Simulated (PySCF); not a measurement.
C6H4ClF2N: results and run times by method

C6H4ClF2N (SMILES N#CC#CC(F)(F)CCCl) has 14 atoms, and is taken here as neutral and with spin multiplicity 1. An NMR calculation at the PBE0/pcSseg-1 level (197 basis functions) took 32 s in PySCF, on 1 thread of an Arm Neoverse V1. Every run below took under a minute.

Neighbour distances include: C–Cl 1.78 Å, C–F 1.37 Å, C–N 1.15 Å, C–C 1.21 to 1.53 Å. NMR calculations, computed with PySCF 2.14.0 (with in-house routines). Settings: density fitting.

Method  Basis                     Mean C shielding (ppm)  Mean H shielding (ppm)  HOMO–LUMO gap (eV)  Wall time  Hardware                                               Notes
PBE0    pcSseg-1 (197 functions)  109.1                   28.53                   6.67                32 s       1 thread, Arm Neoverse V1                              also field gradients
WP04    IGLO-II (257 functions)   103.3                   29.30                   5.50                44 s       1 thread, Intel Xeon Platinum 8488C (Sapphire Rapids)  also field gradients
ωB97X   pcSseg-1 (197 functions)  110.8                   28.46                   11.27               43 s       1 thread, Arm Neoverse V1                              continuum solvent, tetrahydrofuran

No ratio to PBE0/pcSseg-1 is drawn for WP04/IGLO-II or ωB97X/pcSseg-1, since the runs differ in hardware or settings.

Each time is the wall time of a single run on a host shared with other jobs, which makes it rough. Results belong to these settings; their convergence is not shown here.
